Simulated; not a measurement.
What PBE and r²SCAN cost for WF4

The system is a crystal of composition WF4. A run at the r²SCAN level (5 atoms, 10×10×10 k mesh) needed 3.2 min, on 1 thread of an Arm Neoverse N1. Every run below took under five minutes.

Cell: 5 atoms, space group I4/mmm, edges of 5.284 Å, angles of 134.8°, 134.8° and 65.8°, 14.61 Å³ per atom. Single points with forces, stress and populations, run with an electronic-structure code. Settings: a 10×10×10 k mesh; spin-polarised. Each run used 1 thread of an Arm Neoverse N1.

Method  Basis        Gap (eV)  Pressure (GPa)  Largest force (eV/Å)  Net moment (μB)  Wall time  Notes
PBE     PAW, 420 eV  none      0.0             0.001                 1.66             3.5 min    also bands on a path, DOS, Bader charges and fields on a grid
r²SCAN  PAW, 500 eV  none      −2.8            0.174                 2.00             3.2 min

No cost ratio is given, since the runs differ in settings.

The r²SCAN run was launched with:
    dft run input.yaml --threads 1 --pin off --max-ram 2560MiB --backend cpu --events-out ev --progress --plain --runs-dir out

Times are wall-clock times, each measured once on a shared host, where other jobs can slow it. The program was a development build of December 2026, and later builds may differ in speed. With spin, its times can include a search for a lower state. Some runs may not have reached the lowest state. The results hold for the settings shown, and need not be converged.
